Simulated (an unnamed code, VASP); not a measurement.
# The cost of calculations on WC

The system is a crystal of composition WC. A relaxation of cell and atoms at the B3LYP level (2 atoms, 5×5×5 k mesh) needed 75 s in the unnamed code, on 2 threads of an Intel Xeon Platinum 8259CL (Cascade Lake).

Starting cell: 2 atoms, space group P-6m2, edges of 2.906, 2.907 and 2.837 Å, angles of 90°, 90° and 120°, 10.38 Å³ per atom. Relaxations of cell and atoms, computed with the unnamed code. Settings: no spin polarisation.

| Method | Basis | k mesh | Relaxed volume (Å³/atom) | Gap (eV) | Wall time | Hardware |
| --- | --- | --- | --- | --- | --- | --- |
| PBE | PAW, 420 eV | 10×10×9 | 10.52 | none | 6.6 s | 2 threads, Intel Xeon at 2.7 GHz |
| RPBE-D4 | PAW, 420 eV | 10×10×9 | 10.27 | none | 9.2 s | 2 threads, Intel Xeon at 2.7 GHz |
| r²SCAN | PAW (an earlier set), 500 eV | 12×12×11 | 10.42 | none | 20 s | 2 threads, Arm Neoverse V1 |
| B3LYP | PAW, 420 eV | 5×5×5 | 10.61 | none | 75 s | 2 threads, Intel Xeon Platinum 8259CL (Cascade Lake) |

No ratio to PBE is drawn for r²SCAN or B3LYP, since the runs differ in hardware and settings.

The cell is the same as at the start above. Single points with forces and stress, computed with VASP 6.6.1. Settings: plane waves to 520 eV with PAW (C, W_sv); no spin polarisation.

| Method | k mesh | Gap (eV) | Pressure (GPa) |
| --- | --- | --- | --- |
| LDA | 10×10×9 | none | −7.3 |
| r²SCAN | 10×10×9 | none | 3.3 |
| B3LYP | 5×5×5 | none | 10.3 |

The cell is the same as above. Single points with forces and stress, run with the unnamed code. Settings: plane waves to 420 eV with PAW; a 6×6×6 k mesh; no spin polarisation.

| Method | Gap (eV) | Pressure (GPa) | Wall time | Hardware |
| --- | --- | --- | --- | --- |
| PBE | none | 5.7 | 1.4 s | 1 thread, Intel Xeon at 2.3 GHz |
| PBE0 | none | −3.5 | 20 s | 1 × NVIDIA H100 + 2 threads, AMD EPYC 7R13 (Zen 3) |

No cost ratio is given, since the runs differ in hardware and settings.

The B3LYP (unnamed code) run was launched with `dft run input.yaml --threads 2 --pin off --max-ram 5632MiB --backend cpu --events-out ev --progress --plain --runs-dir out`.

Times are wall-clock times, each measured once on a shared host, where other jobs can slow it. Other jobs may have used the GPU too. The times of the unnamed code are those of a development build of December 2026. The 5×5×5 mesh is coarse, and a denser one would cost more. Results belong to these settings; their convergence is not shown here.
